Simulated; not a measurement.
# The cost of calculations on C2H5NOSi

C2H5NOSi has 10 atoms, and is taken here with a charge of −1 and with spin multiplicity 2. A run at the MP2/aug-cc-pVTZ level (349 basis functions) needed 7.9 min, on 4 threads of an Arm Neoverse N1. Every run below took under ten minutes.

Neighbour distances include: Si–O 1.60 Å, Si–C 1.86 Å, C–O 1.46 Å, C–N 1.05 Å. The geometry need not be a minimum. Single point with forces, run with an electronic-structure code. Settings: aug-cc-pVTZ (349 functions); restricted open-shell. MP2 (9 frozen orbitals) took 7.9 min on 4 threads of an Arm Neoverse N1. Result: energy −497.81467 hartree, correlation energy −0.86906 hartree.

Another geometry was used too. Neighbour distances include: Si–O 1.78 Å, Si–C 1.96 Å, C–O 0.68 Å, C–N 1.41 Å. No bond of normal length joins C2H4NOSi and H, which come within 1.35 Å. The geometry need not be a minimum. Single point with forces, computed with an electronic-structure code. Settings: pcseg-2 (224 functions); unrestricted. BLYP took 21 s on 4 threads of an Arm Neoverse N1. Result: energy −496.70772 hartree.

The MP2/aug-cc-pVTZ run was launched with `dft run in.yaml --threads 4 --pin off --events-out ev --progress --plain --max-ram 10444MiB`.

Times are wall-clock times, each measured once on a shared host, where other jobs can slow it. The times of the program are those of a development build of December 2026. Unless noted, its times include a search for a lower state from other starts. The results hold for the settings shown, and need not be converged.
